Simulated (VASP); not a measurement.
# RbIn3Cl4 at 2 levels of theory: results, times and hardware

The system is a crystal of composition RbIn3Cl4. A run at the r²SCAN level (8 atoms, 4×6×4 k mesh) needed 21 min in VASP, with 1 MPI rank on an Intel Xeon.

Cell: 8 atoms, space group P2/m, edges of 7.789, 4.507 and 7.913 Å, angles of 90°, 90.2° and 90°, 34.72 Å³ per atom. Single points with forces, stress and fields on a grid, computed with VASP 6.6.1. Settings: a 4×6×4 k mesh; no spin polarisation.
- PBE (plane waves to 500 eV with PAW (Cl, In_d, Rb_sv)): 7.7 min with 1 MPI rank on an AMD EPYC (Zen 5); gap 1.97 eV, pressure −0.1 GPa
- r²SCAN (plane waves to 550 eV with PAW (Cl, In_d, Rb_sv)): 21 min with 1 MPI rank on an Intel Xeon; gap 2.22 eV, pressure −0.8 GPa

No cost ratio is given, since the runs differ in hardware and settings. The time of r²SCAN includes a first step with PBE, which took 7.6 min.

Each step of the r²SCAN run was launched with `mpirun -np 1 vasp_std > vasp.out`.

Each time is the wall time of a single run on a shared host, where other jobs can slow it. Gaps are read on the k mesh, which can miss the band edges. The results hold for the settings shown, and need not be converged.
